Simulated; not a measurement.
# What PBE0 and CCSD(T) cost for WCl4F2

WCl4F2 has 7 atoms, and is taken here as neutral and with spin multiplicity 3, which need not be its ground state. A run at the CCSD(T)/def2-SVP level (132 basis functions) took 5.3 min, on 2 threads of an Arm Neoverse V1. Every run below took under ten minutes.

Neighbour distances: W–Cl 2.25 to 2.50 Å, W–F 1.83 to 1.89 Å. Single points, computed with an electronic-structure code. Settings: unrestricted; core potential. Each run used 2 threads of an Arm Neoverse V1.
- MP2 (def2-TZVPP, 286 functions; 22 frozen orbitals): 2.9 min; energy −2105.29222 hartree, correlation energy −1.72034 hartree
- CCSD(T) (def2-SVP, 132 functions; 22 frozen orbitals): 5.3 min; energy −2103.94806 hartree, correlation energy −1.29857 hartree

No ratio is drawn from the two times, since the runs differ in settings.

Another geometry was used too. Neighbour distances: W–Cl 2.28 to 2.29 Å, W–F 1.86 Å. Single point, run with an electronic-structure code. Settings: def2-SVPD (189 functions); unrestricted; core potential. PBE0 took 72 s on 2 threads of an Arm Neoverse V1. Result: energy −2106.22200 hartree.

The CCSD(T)/def2-SVP run was launched with `dft run input.yaml --threads 2 --pin off --max-ram 6090MiB --events-out events.jsonl --progress --plain --runs-dir runs`.

Times are wall-clock times, each measured once on a host shared with other jobs, which makes it rough. The times of the program are those of a development build of December 2026. Unless noted, its times include a search for a lower state from other starts. Results belong to these settings; their convergence is not shown here.
